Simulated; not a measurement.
# Timings for Si2HOF2: HF and r²SCAN

Si2HOF2 has 6 atoms, and is taken here with a charge of +1 and with spin multiplicity 1. A run at the r²SCAN-D4/def2-SVP level (83 basis functions) needed 0.82 s, on 2 threads of an Intel Xeon 6975P-C (Granite Rapids).

Neighbour distances: Si–F 1.60 Å, Si–O 1.54 to 1.73 Å, F–H 0.94 Å. No bond of normal length joins HF and Si2OF, which come within 2.56 Å. Single points, run with an electronic-structure code. Each one ran with 2 threads of an Intel Xeon 6975P-C (Granite Rapids).

| Method | Basis | Energy (hartree) | HOMO–LUMO gap (eV) | Wall time | Notes |
| --- | --- | --- | --- | --- | --- |
| r²SCAN-D4 | def2-SVP (83 functions) | −853.71788 | 3.29 | 0.82 s | no search from other starts |
| HF | STO-3G (34 functions) | −841.58414 | – | 0.12 s |  |

No cost ratio is given, since the runs differ in settings.

The r²SCAN-D4/def2-SVP run was launched with `dft run input.yaml --threads 2 --pin off --max-ram 4350MiB --events-out events.jsonl --progress --plain --runs-dir runs`.

Times are wall-clock times, each measured once on a shared host, where other jobs can slow it. The program was a development build of December 2026, and later builds may differ in speed. Unless noted, its times include a search for a lower state from other starts. Results belong to these settings; their convergence is not shown here.
